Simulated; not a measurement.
# How long does r²SCAN take for Ti23O48?

The system is a supercell of composition Ti23O48 with a charge of −1 per cell. A run at the r²SCAN level (71 atoms, 1×1×1 shifted k mesh) finished in 19 s, on one NVIDIA H100 GPU and 4 threads of an AMD EPYC 7R13 (Zen 3). Every run below took under a minute.

Cell: 71 atoms, edges of 9.183, 9.183 and 8.817 Å, angles of 90°, 10.47 Å³ per atom. Single point with forces, populations, fields on a grid and analysis of states, run with an electronic-structure code. Settings: plane waves to 500 eV with PAW; a 1×1×1 shifted k mesh; spin-polarised; symmetry off. r²SCAN took 19 s on one NVIDIA H100 GPU and 4 threads of an AMD EPYC 7R13 (Zen 3). Result: gap 0.13 eV, largest force 0.255 eV/Å, net moment 1.00 μB.

Starting cell: 71 atoms, edges of 9.183, 9.183 and 8.817 Å, angles of 90°, 10.47 Å³ per atom. Its atoms' positions may differ from those above. Relaxation of the atoms, run with an electronic-structure code. Further output: populations. Settings: plane waves to 420 eV with PAW; a 1×1×1 shifted k mesh; spin-polarised; symmetry off. PBEsol took 56 s on one NVIDIA H100 GPU and 4 threads of an AMD EPYC 7R13 (Zen 3). Result: gap 0.07 eV, net moment 0.99 μB.

The r²SCAN run was launched with `dft run in.yaml --threads 4 --pin off --max-ram 61750MiB --runs-dir r --events-out ev --progress --plain --backend cuda --devices 0, --max-vram 37GiB`.

Each time is the wall time of a single run on a host shared with other jobs, which makes it rough. Other jobs may have used the GPU too. The program was a development build of December 2026, and later builds may differ in speed. With spin, its times can include a search for a lower state. Gaps lie between the cell's highest filled and lowest empty level on the k mesh. The 1×1×1 mesh is coarse, and a denser one would cost more. The results hold for the settings shown, and need not be converged.
